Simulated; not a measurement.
# The cost of calculations on C4H8Cl2Si

C4H8Cl2Si (SMILES Cl[SiH]1[CH]CCC1.[Cl]) has 15 atoms, and is taken here as neutral and with spin multiplicity 3, which need not be its ground state. A run at the CCSD(T)/def2-SVP level (150 basis functions) finished in 3.9 min, on 4 threads of an Arm Neoverse N1. Every run below took under five minutes.

Neighbour distances include: Si–Cl 2.09 Å, Si–C 1.85 to 1.89 Å, C–C 1.50 to 1.55 Å, Si–H 1.61 Å. No bond of normal length joins C4H8ClSi and Cl, which come within 1.71 Å. Single points, run with an electronic-structure code. Settings: unrestricted. Each one ran with 4 threads of an Arm Neoverse N1.

| Method | Basis | Energy (hartree) | Correlation energy (hartree) | Wall time | Notes |
| --- | --- | --- | --- | --- | --- |
| MP2 | def2-TZVPP (362 functions) | −1365.27039 | −1.14156 | 55 s | 19 frozen orbitals |
| CCSD(T) | def2-SVP (150 functions) | −1364.54035 | −1.00128 | 3.9 min | 19 frozen orbitals |

No cost ratio is given, since the runs differ in settings.

The CCSD(T)/def2-SVP run was launched with `dft run input.yaml --threads 4 --pin off --max-ram 7830MiB --events-out events.jsonl --progress --plain --runs-dir runs`.

Each time is the wall time of a single run on a shared host, where other jobs can slow it. The program was a development build of December 2026, and later builds may differ in speed. Unless noted, its times include a search for a lower state from other starts. The results hold for the settings shown, and need not be converged.
